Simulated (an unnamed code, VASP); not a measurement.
# Timings for InAl2N3: PBE, HSE06 and more

The system is a crystal of composition InAl2N3. A run at the HSE06 level (6 atoms, 6×6×2 k mesh) needed 22 s in the unnamed code, on 4 threads of an Arm Neoverse V1.

Cell: 6 atoms, space group P3m1, edges of 3.227, 3.227 and 8.024 Å, angles of 90°, 90° and 120°, 12.06 Å³ per atom. Single points with forces and stress, run with the unnamed code. Settings: no spin polarisation. Each one ran with 4 threads of an Arm Neoverse V1.

| Method | Basis | k mesh | Gap (eV) | Pressure (GPa) | Largest force (eV/Å) | Wall time | Notes |
| --- | --- | --- | --- | --- | --- | --- | --- |
| PBE | PAW, 420 eV | 6×6×2 | 1.20 | 4.3 | 0.126 | 0.87 s |  |
| r²SCAN | PAW, 500 eV | 12×12×4 | 1.59 | 0.0 | 0.003 | 9.6 s | also bands on a path and fields on a grid |
| HSE06 | PAW, 420 eV | 6×6×2 | 2.32 | −1.0 | 0.215 | 22 s |  |
| PBE0 | PAW, 420 eV | 6×6×2 | 3.03 | −1.1 | 0.218 | 51 s | also bands on a path |

No ratio to PBE is drawn for r²SCAN, HSE06 or PBE0, because of different settings or a very short run. From PBE to HSE06 the gap goes from 1.20 to 2.32 eV.

Starting cell: 6 atoms, space group P3m1, edges of 3.254, 3.254 and 8.083 Å, angles of 90°, 90° and 120°, 12.36 Å³ per atom. Relaxation of cell and atoms, run with VASP 6.6.1. Settings: plane waves to 660 eV with PAW (Al, In_d, N); a 12×12×4 k mesh; no spin polarisation. r²SCAN result: relaxed volume 12.06 Å³/atom, gap 1.59 eV.

The HSE06 run was launched with `dft run input.yaml --threads 4 --pin off --max-ram 4608MiB --backend cpu --events-out ev --progress --plain --runs-dir out`.

Times are wall-clock times, each measured once on a shared host, where other jobs can slow it. The times of the unnamed code are those of a development build of December 2026. Gaps are read on the k mesh, which can miss the band edges. Results belong to these settings; their convergence is not shown here.
